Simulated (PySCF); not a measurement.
# What ωB97X and PBE0 cost for C8H15O

C8H15O (SMILES CC([O-])C1CCCCC1) has 24 atoms, and is taken here with a charge of −1 and with spin multiplicity 1. An NMR calculation at the PBE0/pcSseg-1 level (228 basis functions) needed 41 s in PySCF, on 1 thread of an Arm Neoverse V1. Every run below took under a minute.

Neighbour distances: C–O 1.33 Å, C–C 1.52 to 1.57 Å, C–H 1.10 to 1.15 Å. NMR calculation, computed with PySCF 2.14.0 (with in-house routines). Settings: pcSseg-1 (228 functions); density fitting. PBE0 took 41 s on 1 thread of an Arm Neoverse V1. Result: mean C shielding 143.7 ppm, mean H shielding 29.87 ppm, HOMO–LUMO gap 4.40 eV.

The geometry is the same as above. Single point, run with PySCF 2.14.0 (with in-house routines). Settings: ma-def2-SVP (237 functions); density fitting. ωB97X-D3(BJ) took 24 s on 1 thread of an Arm Neoverse V1. Result: energy −389.05348 hartree, HOMO–LUMO gap 6.76 eV.

Times are wall-clock times, each measured once on a host shared with other jobs, which makes it rough. The results hold for the settings shown, and need not be converged.
